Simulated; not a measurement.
# CH5ClFNOSi: results and run times by method

CH5ClFNOSi (SMILES CN[Si](O)(F)Cl) has 11 atoms, and is taken here as neutral and with spin multiplicity 1. A run at the CCSD(T)/def2-TZVPP level (278 basis functions) finished in 4.9 min, on 4 threads of an Arm Neoverse V2.

Neighbour distances include: Si–Cl 2.04 Å, Si–F 1.59 Å, Si–O 1.62 Å, Si–N 1.69 Å. Single points, run with an electronic-structure code. Hardware for each run: 4 threads of an Arm Neoverse V2.

| Method | Basis | Energy (hartree) | Correlation energy (hartree) | HOMO–LUMO gap (eV) | Dipole (D) | Wall time | Notes |
| --- | --- | --- | --- | --- | --- | --- | --- |
| PBE-D4 | def2-TZVPP (278 functions) | −1020.35440 | – | 5.66 | 3.15 | 2.7 s | also forces |
| r²SCAN-D4 | def2-TZVPP (278 functions) | −1020.80037 | – | 6.61 | 3.22 | 5.5 s | also forces |
| B3LYP-D4 | def2-TZVPP (278 functions) | −1021.03514 | – | 7.39 | 3.22 | 5.5 s | also forces |
| PBE0-D4 | def2-TZVPP (278 functions) | −1020.43077 | – | 7.99 | – | 3.5 s |  |
| ωB97X-V | def2-TZVPP (278 functions) | −1020.78197 | – | 12.38 | – | 8.5 s |  |
| B2PLYP | def2-TZVPP (278 functions) | −1020.55726 | – | – | – | 6.0 s | 14 frozen orbitals |
| MP2 | def2-QZVPP (518 functions) | −1019.63923 | −1.27574 | – | – | 23 s | 14 frozen orbitals |
| CCSD(T) | def2-TZVPP (278 functions) | −1019.58570 | −1.25784 | – | – | 4.9 min | 14 frozen orbitals |

At the same numerical settings on the same kind of machine, r²SCAN-D4/def2-TZVPP took about 2.0 times as long as PBE-D4/def2-TZVPP, and B3LYP-D4/def2-TZVPP about 2.0 times. No ratio to PBE-D4/def2-TZVPP is drawn for the other higher levels, since the runs differ in settings.

The CCSD(T)/def2-TZVPP run was launched with `dft run in.yaml --threads 4 --pin off --events-out ev --progress --plain --max-ram 10444MiB`.

Times are wall-clock times, each measured once on a shared host, where other jobs can slow it. The program was a development build of December 2026, and later builds may differ in speed. Unless noted, its times include a search for a lower state from other starts. The results hold for the settings shown, and need not be converged.
